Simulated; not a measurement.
# How long does PBE0 take for C12H28O3Sn?

C12H28O3Sn has 44 atoms, and is taken here as neutral and with spin multiplicity 3, which need not be its ground state. A run at the PBE0-D4/def2-TZVP level (683 basis functions) needed 8.0 s, on one NVIDIA H100 GPU and 2 threads of an AMD EPYC 7R13 (Zen 3). Every run below took under ten seconds.

Neighbour distances include: Sn–O 2.02 Å, C–O 1.44 Å, C–C 1.53 to 1.54 Å, Sn–H 1.73 Å. Single points, run with an electronic-structure code. Settings: def2-TZVP (683 functions); unrestricted; no search from other starts; density fitting; core potential. Each one ran with one NVIDIA H100 GPU and 2 threads of an AMD EPYC 7R13 (Zen 3).
- PBE-D4 (started from an earlier run): 4.8 s; energy −913.41128 hartree
- r²SCAN-D4 (started from an earlier run): 7.0 s; energy −913.96622 hartree
- PBE0-D4: 8.0 s; energy −913.46660 hartree

No ratio to PBE-D4 is drawn for r²SCAN-D4 or PBE0-D4, because of different settings or a start from an earlier run.

The PBE0-D4 run was launched with `dft run in.yaml --threads 2 --pin off --events-out ev --progress --plain --max-ram 22528MiB --backend cuda --devices 0, --max-vram 18GiB`.

Each time is the wall time of a single run on a host shared with other jobs, which makes it rough. Other jobs may have used the GPU too. The program was a development build of December 2026, and later builds may differ in speed. Results belong to these settings; their convergence is not shown here.
